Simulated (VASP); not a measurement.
# CdSiTe at 2 levels of theory: results, times and hardware

The system is a slab of composition CdSiTe. A run at the r²SCAN-D3(BJ) level (3 atoms, 6×6×1 k mesh) needed 41 min in VASP, with 1 MPI rank on an AMD EPYC 9R14 (Zen 4).

Cell: 3 atoms, edges of 4.680, 4.680 and 17.830 Å, angles of 90°, 90° and 120°. Single points with forces, stress and populations, run with VASP 6.6.1. Settings: a 6×6×1 k mesh; spin-polarised.
- PBE-D3(BJ) (plane waves to 400 eV with PAW (Cd, Si, Te); also fields on a grid): 11 min with 1 MPI rank on an Intel Xeon; no gap, largest force 0.730 eV/Å, net moment 1.23 μB
- r²SCAN-D3(BJ) (plane waves to 440 eV with PAW (Cd, Si, Te)): 41 min with 1 MPI rank on an AMD EPYC 9R14 (Zen 4); no gap, largest force 0.715 eV/Å, net moment 1.30 μB

No cost ratio is given, since the runs differ in hardware and settings. The forces show that the atoms are well away from equilibrium. The time of r²SCAN-D3(BJ) includes a first step with PBE, which took 7.0 min. A busy host probably lengthened the run of r²SCAN-D3(BJ).

Each step of the r²SCAN-D3(BJ) run was launched with `mpirun -np 1 vasp_std > vasp.out`.

Each time is the wall time of a single run on a shared host, where other jobs can slow it. The results hold for the settings shown, and need not be converged.
